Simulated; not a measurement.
# Si20C21H4O at 4 levels of theory: results, times and hardware

The system is a slab of composition Si20C21H4O. A run at the HSE06-D3(BJ) level (46 atoms, 3×2×1 k mesh) took 84 s, on 8 threads of an AMD EPYC 9R45 (Zen 5).

Cell: 46 atoms, edges of 6.166, 8.720 and 21.666 Å, angles of 90°. Single points, run with an electronic-structure code. Settings: a 3×2×1 k mesh; no spin polarisation.
- PBE (plane waves to 420 eV with PAW; also forces): 2.8 s on one NVIDIA H100 GPU and 4 threads of an AMD EPYC 7R13 (Zen 3); gap 0.02 eV, largest force 3.368 eV/Å
- RPBE (plane waves to 420 eV with PAW; also forces): 4.6 s on one NVIDIA H100 GPU and 4 threads of an AMD EPYC 7R13 (Zen 3); gap 0.03 eV, largest force 3.300 eV/Å
- r²SCAN (plane waves to 500 eV with PAW; also forces): 8.8 s on one NVIDIA H100 GPU and 4 threads of an AMD EPYC 7R13 (Zen 3); gap 0.11 eV, largest force 3.834 eV/Å
- HSE06-D3(BJ) (plane waves to 420 eV with PAW): 84 s on 8 threads of an AMD EPYC 9R45 (Zen 5); gap 0.57 eV
- HSE06-D3(BJ) (plane waves to 420 eV with PAW): 30 s on one NVIDIA H100 GPU and 4 threads of an AMD EPYC 7R13 (Zen 3); gap 0.57 eV

No ratio to PBE is drawn for r²SCAN, HSE06-D3(BJ) (CPU) or HSE06-D3(BJ) (GPU), since the runs differ in hardware or settings. The gap is 0.55 eV wider with HSE06-D3(BJ) (CPU) than with PBE. The forces show that the atoms are well away from equilibrium.

The HSE06-D3(BJ) (CPU) run was launched with `dft run input.yaml --threads 8 --pin off --max-ram 15360MiB --backend cpu --events-out ev --progress --plain --runs-dir out`.

Times are wall-clock times, each measured once on a host shared with other jobs, which makes it rough. Other jobs may have used the GPU too. The program was a development build of December 2026, and later builds may differ in speed. Gaps lie between the cell's highest filled and lowest empty level on the k mesh. Results belong to these settings; their convergence is not shown here.
